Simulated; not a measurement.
# Timings for C6H9NO: r²SCAN, CCSD(T) and more

C6H9NO (SMILES C=CCC=CNC=O) has 17 atoms, and is taken here as neutral and with spin multiplicity 1. A run at the CCSD(T)/def2-SVP level (157 basis functions) finished in 3.7 min, on 2 threads of an Intel Xeon at 2.5 GHz (Skylake/Cascade Lake). Every run below took under five minutes.

Neighbour distances include: C–O 1.21 Å, C–N 1.37 to 1.39 Å, C–C 1.34 to 1.51 Å, N–H 1.02 Å. Single points, run with an electronic-structure code. Each run used 2 threads of an Intel Xeon at 2.5 GHz (Skylake/Cascade Lake).

| Method | Basis | Energy (hartree) | Correlation energy (hartree) | HOMO–LUMO gap (eV) | Dipole (D) | Wall time | Notes |
| --- | --- | --- | --- | --- | --- | --- | --- |
| PBE0 | def2-SVPD (235 functions) | −363.33234 | – | 6.07 | 3.99 | 40 s | also forces |
| MP2 | def2-TZVPP (374 functions) | −363.27512 | −1.40840 | – | – | 77 s | 8 frozen orbitals |
| CCSD(T) | def2-SVP (157 functions) | −362.71423 | −1.25627 | – | – | 3.7 min | 8 frozen orbitals |

No ratio to PBE0/def2-SVPD is drawn for MP2/def2-TZVPP or CCSD(T)/def2-SVP, since the runs differ in settings.

Another geometry was used too. Neighbour distances include: C–O 1.20 Å, C–N 1.36 to 1.39 Å, C–C 1.32 to 1.50 Å, N–H 1.01 Å. Single point, run with an electronic-structure code. Settings: def2-SVP (157 functions); no search from other starts. r²SCAN-D4 took 8.7 s on 2 threads of an Intel Xeon at 2.5 GHz (Skylake/Cascade Lake). Result: energy −363.51709 hartree, HOMO–LUMO gap 4.61 eV.

The CCSD(T)/def2-SVP run was launched with `dft run input.yaml --threads 2 --pin off --max-ram 5220MiB --events-out events.jsonl --progress --plain --runs-dir runs`.

Each time is the wall time of a single run on a host shared with other jobs, which makes it rough. The program was a development build of December 2026, and later builds may differ in speed. Unless noted, its times include a search for a lower state from other starts. Results belong to these settings; their convergence is not shown here.
